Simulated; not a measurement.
# Timings for Zn17Se15: PBE, HSE06 and more

The system is a supercell of composition Zn17Se15. A run at the HSE06 level (32 atoms, 1×1×1 shifted k mesh) needed 45 s, on 8 threads of an Intel Xeon 6975P-C (Granite Rapids), building on an earlier run. Every run below took under a minute.

Cell: 32 atoms, edges of 9.812 Å, angles of 109.5°, 22.72 Å³ per atom. Single points with forces, run with an electronic-structure code. Settings: a 1×1×1 shifted k mesh; no spin polarisation. Hardware for each run: 8 threads of an Intel Xeon 6975P-C (Granite Rapids).

| Method | Basis | Gap (eV) | Largest force (eV/Å) | Wall time | Notes |
| --- | --- | --- | --- | --- | --- |
| PBE | PAW (an earlier set), 550 eV | 1.48 | 0.024 | 5.5 s |  |
| r²SCAN | PAW (an earlier set), 500 eV | 1.75 | 0.108 | 6.5 s |  |
| HSE06 | PAW (an earlier set), 420 eV | – | 0.172 | 45 s | started from an earlier run; also populations and analysis of states |

No ratio to PBE is drawn for r²SCAN or HSE06, since the runs differ in settings. At one k point in this cell, the results of HSE06 may be off.

The HSE06 run was launched with `dft run input.yaml --threads 8 --pin off --max-ram 18841MiB --backend cpu --events-out ev --progress --plain --runs-dir out`.

Each time is the wall time of a single run on a host shared with other jobs, which makes it rough. The program was a development build of December 2026, and later builds may differ in speed. Gaps lie between the cell's highest filled and lowest empty level on the k mesh. The 1×1×1 mesh is coarse, and a denser one would cost more. Results belong to these settings; their convergence is not shown here.
